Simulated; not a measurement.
C2H4BN at 6 levels of theory: results, times and hardware

C2H4BN (SMILES CB=C=N) has 8 atoms, and is taken here as neutral and with spin multiplicity 1. A run at the CCSD(T)/def2-TZVPP level (180 basis functions) finished in 25 s, on 2 threads of an Intel Xeon Platinum 8488C (Sapphire Rapids).

Neighbour distances: C–N 1.24 Å, B–C 1.38 to 1.52 Å, N–H 1.03 Å, C–H 1.09 to 1.10 Å. Single points, computed with an electronic-structure code. Settings: def2-TZVPP (180 functions). Each one ran with 2 threads of an Intel Xeon Platinum 8488C (Sapphire Rapids).

Method     Energy (hartree)  Correlation energy (hartree)  HOMO–LUMO gap (eV)  Wall time  Notes
PBE-D4     −157.97540        –                             –                   1.3 s
r²SCAN-D4  −158.08412        –                             –                   2.0 s
B3LYP-D4   −158.19998        –                             –                   1.6 s
PBE0-D4    −157.98458        –                             2.67                1.5 s
ωB97M-V    −158.11123        –                             –                   5.5 s
CCSD(T)    −157.82702        −0.67093                      –                   25 s       4 frozen orbitals

With matching settings and hardware, r²SCAN-D4 took about 1.5 times as long as PBE-D4, ωB97M-V about 4.2 times and CCSD(T) about 19 times.

The CCSD(T) run was launched with:
    dft run in.yaml --threads 2 --pin off --events-out ev --progress --plain --max-ram 4352MiB

Each time is the wall time of a single run on a shared host, where other jobs can slow it. The times of the program are those of a development build of December 2026. Unless noted, its times include a search for a lower state from other starts. The results hold for the settings shown, and need not be converged.
